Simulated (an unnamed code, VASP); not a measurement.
# Si7C: results and run times by method

The system is a periodic cell of composition Si7C. A run at the HSE06 level (64 atoms, 1×1×1 k mesh) finished in 19 s in the unnamed code, on one NVIDIA GB300 GPU and 8 threads of an Arm Neoverse V2.

Cell: 64 atoms, space group P1, edges of 10.327 Å, angles of 90°, 17.21 Å³ per atom. Single point with forces, populations and analysis of states, computed with the unnamed code. Settings: plane waves to 420 eV with PAW; a 1×1×1 k mesh; no spin polarisation. HSE06 took 19 s on one NVIDIA GB300 GPU and 8 threads of an Arm Neoverse V2. Result: gap 0.89 eV, largest force 0.185 eV/Å.

Cell: 64 atoms, space group P1, edges of 10.327 Å, angles of 90°, 17.21 Å³ per atom. Its atoms' positions may differ from those above. Single point with forces and stress, computed with VASP 6.6.1. Settings: plane waves to 520 eV with PAW (C, Si); a 1×1×1 shifted k mesh; no spin polarisation. PBEsol result: gap 0.74 eV, pressure 0.1 GPa, largest force 0.034 eV/Å.

The HSE06 run was launched with `dft run in.yaml --threads 8 --pin off --max-ram 118750MiB --runs-dir r --events-out ev --progress --plain --backend cuda --devices 0,`.

Each time is the wall time of a single run on a host shared with other jobs, which makes it rough. Other jobs may have used the GPU too. The times of the unnamed code are those of a development build of December 2026. Gaps are read on the k mesh, which can miss the band edges. Results belong to these settings; their convergence is not shown here.
